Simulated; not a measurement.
# CH8Al2Si at 11 levels of theory: results, times and hardware

CH8Al2Si (SMILES C[SiH2][AlH][AlH2]) has 12 atoms, and is taken here as neutral and with spin multiplicity 1. A run at the CCSD(T)/def2-TZVPP level (269 basis functions) needed 37 s, on 4 threads of an Intel Xeon Platinum 8581C (Emerald Rapids). Every run below took under a minute.

Neighbour distances include: Al–Si 2.47 Å, Al–Al 2.59 Å, Si–C 1.89 Å, Si–H 1.50 Å. Single points, computed with an electronic-structure code. Each run used 4 threads of an Intel Xeon Platinum 8581C (Emerald Rapids).

| Method | Basis | Energy (hartree) | Correlation energy (hartree) | HOMO–LUMO gap (eV) | Dipole (D) | Wall time | Notes |
| --- | --- | --- | --- | --- | --- | --- | --- |
| LDA | def2-TZVPP (269 functions) | −813.56411 | – | 2.51 | – | 0.95 s |  |
| revPBE-D4 | def2-TZVPP (269 functions) | −817.11824 | – | 2.68 | – | 1.3 s |  |
| B97M-V | def2-TZVPP (269 functions) | −817.09250 | – | 2.85 | – | 4.3 s |  |
| r²SCAN-D4 | def2-TZVPP (269 functions) | −817.16123 | – | 2.99 | 0.64 | 2.4 s | also forces |
| CAM-B3LYP-D4 | def2-TZVPP (269 functions) | −817.26522 | – | 6.47 | – | 2.3 s |  |
| HSE06-D4 | def2-TZVPP (269 functions) | −816.85107 | – | 3.54 | – | 2.2 s |  |
| PBE0-D4 | def2-TZVPP (269 functions) | −816.87367 | – | 4.30 | – | 1.9 s |  |
| B2PLYP | def2-TZVPP (269 functions) | −816.86796 | – | – | – | 3.3 s | 16 frozen orbitals |
| MP2 | def2-QZVPP (507 functions) | −815.82385 | −0.49299 | – | – | 14 s | 16 frozen orbitals |
| RPA@PBE | def2-TZVPP (269 functions) | −816.16453 | −0.91462 | – | – | 2.8 s | 16 frozen orbitals |
| CCSD(T) | def2-TZVPP (269 functions) | −815.85537 | −0.54925 | – | – | 37 s | 16 frozen orbitals |

With matching settings and hardware, B2PLYP/def2-TZVPP took about 2.5 times as long as revPBE-D4/def2-TZVPP, RPA@PBE/def2-TZVPP about 2.1 times and CCSD(T)/def2-TZVPP about 28 times. No ratio to revPBE-D4/def2-TZVPP is drawn for r²SCAN-D4/def2-TZVPP or MP2/def2-QZVPP, since the runs differ in settings.

The CCSD(T)/def2-TZVPP run was launched with `dft run in.yaml --threads 4 --pin off --events-out ev --progress --plain --max-ram 10444MiB`.

Each time is the wall time of a single run on a shared host, where other jobs can slow it. The times of the program are those of a development build of December 2026. Unless noted, its times include a search for a lower state from other starts. The results hold for the settings shown, and need not be converged.
